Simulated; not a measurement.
# What PBE and CCSD(T) cost for CH4ClSi

CH4ClSi has 7 atoms, and is taken here with a charge of +1 and with spin multiplicity 1. A run at the CCSD(T)/def2-TZVPP level (171 basis functions) took 23 s, on 2 threads of an Arm Neoverse V1. Every run below took under a minute.

Neighbour distances include: Si–Cl 2.18 Å, C–Cl 1.87 Å, Si–C 1.84 Å, Si–H 1.47 Å. Single points, run with an electronic-structure code. Settings: def2-TZVPP (171 functions). Each run used 2 threads of an Arm Neoverse V1.

| Method | Energy (hartree) | Correlation energy (hartree) | HOMO–LUMO gap (eV) | Wall time | Notes |
| --- | --- | --- | --- | --- | --- |
| PBE-D4 | −789.54039 | – | – | 1.9 s |  |
| r²SCAN-D4 | −789.84853 | – | – | 3.9 s |  |
| B3LYP-D4 | −789.97505 | – | – | 2.7 s |  |
| PBE0-D4 | −789.61083 | – | 8.43 | 2.4 s |  |
| ωB97M-V | −789.86106 | – | – | 8.0 s |  |
| CCSD(T) | −788.90577 | −0.52807 | – | 23 s | 11 frozen orbitals |

At the same numerical settings on the same kind of machine, r²SCAN-D4 took about 2.1 times as long as PBE-D4, ωB97M-V about 4.3 times and CCSD(T) about 12 times.

The CCSD(T) run was launched with `dft run in.yaml --threads 2 --pin off --events-out ev --progress --plain --max-ram 4352MiB`.

Each time is the wall time of a single run on a shared host, where other jobs can slow it. The program was a development build of December 2026, and later builds may differ in speed. Unless noted, its times include a search for a lower state from other starts. Results belong to these settings; their convergence is not shown here.
